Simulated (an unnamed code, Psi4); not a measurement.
# What MP3 cost for CH5BO

CH5BO (SMILES BOC) has 8 atoms, and is taken here as neutral and with spin multiplicity 3, which need not be its ground state. A run at the MP3/aug-cc-pVDZ level (114 basis functions) finished in 81 s in Psi4, on 1 thread of an Intel Xeon at 2.7 GHz.

Neighbour distances: C–O 1.40 Å, B–O 1.32 Å, C–H 1.09 Å, B–H 1.17 to 1.18 Å. Single points, run with Psi4 1.11. Settings: aug-cc-pVDZ (114 functions); unrestricted.

| Method | Energy (hartree) | Correlation energy (hartree) | Dipole (D) | Wall time | Hardware | Notes |
| --- | --- | --- | --- | --- | --- | --- |
| r²SCAN | −140.92732 | – | 2.54 | 86 s | 1 thread, Intel Xeon 6975P-C (Granite Rapids) | also forces |
| HF | −140.12510 | – | 1.66 | 20 s | 1 thread, Intel Xeon Platinum 8259CL (Cascade Lake) | also forces |
| B3LYP | −141.01337 | – | 2.49 | 47 s | 1 thread, Intel Xeon 6975P-C (Granite Rapids) | also forces |
| BHLYP | −140.91500 | – | 2.32 | 45 s | 1 thread, Intel Xeon 6975P-C (Granite Rapids) | also forces |
| PBE0 | −140.83460 | – | 2.41 | 37 s | 1 thread, Intel Xeon 6975P-C (Granite Rapids) |  |
| DSD-PBEP86 | −140.70098 | – | – | 93 s | 1 thread, Intel Xeon at 2.7 GHz | 3 frozen orbitals; density fitting for correlation |
| MP2 | −140.56490 | −0.43980 | – | 20 s | 1 thread, Intel Xeon Platinum 8259CL (Cascade Lake) | 3 frozen orbitals |
| MP3 | −140.59006 | −0.46496 | – | 81 s | 1 thread, Intel Xeon at 2.7 GHz | 3 frozen orbitals |

With matching settings and hardware, BHLYP took about 0.52 times as long as r²SCAN. A ratio under one can come from fewer iterations or a quieter host. No ratio to r²SCAN is drawn for the other higher levels, since the runs differ in hardware or settings.

Another geometry was used too. Neighbour distances: C–O 1.41 Å, B–O 1.34 Å, C–H 1.09 Å, B–H 1.20 Å. Single points, computed with the unnamed code. Settings: def2-TZVP (123 functions); unrestricted; no search from other starts. Each one ran with 4 threads of an Arm Neoverse V2.

| Method | Energy (hartree) | Notes |
| --- | --- | --- |
| PBE-D4 | −140.87535 | started from an earlier run |
| r²SCAN-D4 | −140.97221 | started from an earlier run |
| PBE0-D4 | −140.87946 |  |

No ratio to PBE-D4 is drawn for r²SCAN-D4 or PBE0-D4, because of different settings or a start from an earlier run.

The MP3/aug-cc-pVDZ run was launched with `python job.py`.

Times are wall-clock times, each measured once on a host shared with other jobs, which makes it rough. The results hold for the settings shown, and need not be converged.
